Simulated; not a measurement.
# How long does r²SCAN take for Li5CuP2O8?

The system is a crystal of composition Li5CuP2O8. A run at the r²SCAN level (16 atoms, 5×4×4 k mesh) took 96 s, on 1 thread of an Arm Neoverse V2. Every run below took under five minutes.

Cell: 16 atoms, space group Pm, edges of 4.975, 6.217 and 5.308 Å, angles of 90°, 90.4° and 90°, 10.26 Å³ per atom. Single points with forces, stress, populations and field gradients, computed with an electronic-structure code. Settings: a 5×4×4 k mesh; no spin polarisation. Hardware for each run: 1 thread of an Arm Neoverse V2.

| Method | Basis | Gap (eV) | Pressure (GPa) | Largest force (eV/Å) | Wall time | Notes |
| --- | --- | --- | --- | --- | --- | --- |
| PBE | PAW, 420 eV | 1.92 | 0.2 | 0.174 | 53 s |  |
| r²SCAN | PAW, 500 eV | 2.25 | −4.6 | 0.542 | 96 s | also fields on a grid |

No cost ratio is given, since the runs differ in settings.

The r²SCAN run was launched with `dft run input.yaml --threads 1 --pin off --max-ram 2560MiB --backend cpu --events-out ev --progress --plain --runs-dir out`.

Times are wall-clock times, each measured once on a host shared with other jobs, which makes it rough. The times of the program are those of a development build of December 2026. Gaps are read on the k mesh, which can miss the band edges. The results hold for the settings shown, and need not be converged.
